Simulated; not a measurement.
# BGeO at 11 levels of theory: results, times and hardware

BGeO has 3 atoms, and is taken here with a charge of +1 and with spin multiplicity 1. A run at the CCSDT(Q)/cc-pVTZ level (103 basis functions) took 2.5 min, on one NVIDIA H100 GPU and 2 threads of an AMD EPYC 7R13 (Zen 3). Every run below took under five minutes.

Neighbour distances: Ge–O 1.83 Å, B–O 1.28 Å. Single points, computed with an electronic-structure code.

| Method | Basis | Energy (hartree) | Correlation energy (hartree) | HOMO–LUMO gap (eV) | Wall time | Hardware | Notes |
| --- | --- | --- | --- | --- | --- | --- | --- |
| BLYP | def2-QZVPP (203 functions) | −2176.89371 | – | – | 18 s | 1 thread, Arm Neoverse V1 |  |
| PBE | def2-QZVPP (203 functions) | −2176.39808 | – | – | 16 s | 1 thread, Arm Neoverse V1 |  |
| B97M-V | def2-QZVPP (203 functions) | −2176.42283 | – | – | 62 s | 1 thread, Arm Neoverse V1 |  |
| r²SCAN | def2-QZVPP (203 functions) | −2176.75009 | – | – | 35 s | 1 thread, Arm Neoverse V1 |  |
| HF | cc-pVDZ (55 functions) | −2174.58695 | – | 6.82 | 0.54 s | 1 thread, Arm Neoverse V2 |  |
| B3LYP | def2-QZVPP (203 functions) | −2176.87864 | – | – | 43 s | 1 thread, Arm Neoverse V1 |  |
| PBE0 | def2-QZVPP (203 functions) | −2176.43990 | – | 1.15 | 21 s | 1 thread, Arm Neoverse V1 |  |
| ωB97M-V | def2-QZVPP (203 functions) | −2176.69339 | – | 5.34 | 17 s | 1 thread, Arm Neoverse V1 |  |
| B2PLYP | def2-QZVPP (203 functions) | −2176.35652 | – | – | 18 s | 1 thread, Arm Neoverse V1 | 16 frozen orbitals |
| CCSD(T) | def2-QZVPP (203 functions) | −2175.12587 | −0.42030 | – | 25 s | 1 thread, Arm Neoverse V1 | 16 frozen orbitals |
| CCSDT(Q) | cc-pVTZ (103 functions) | −2175.09303 | −0.39918 | – | 2.5 min | 1 × NVIDIA H100 + 2 threads, AMD EPYC 7R13 (Zen 3) | 16 frozen orbitals |

With matching settings and hardware, ωB97M-V/def2-QZVPP took about as long as PBE/def2-QZVPP, B2PLYP/def2-QZVPP about 1.1 times as long and CCSD(T)/def2-QZVPP about 1.6 times as long. No ratio to PBE/def2-QZVPP is drawn for CCSDT(Q)/cc-pVTZ, since the runs differ in hardware and settings.

The CCSDT(Q)/cc-pVTZ run was launched with `dft run in.yaml --threads 2 --pin off --events-out ev --progress --plain --max-ram 16896MiB --backend cuda --devices 0, --max-vram 18GiB`.

Times are wall-clock times, each measured once on a shared host, where other jobs can slow it. Other jobs may have used the GPU too. The program was a development build of December 2026, and later builds may differ in speed. Unless noted, its times include a search for a lower state from other starts. Results belong to these settings; their convergence is not shown here.
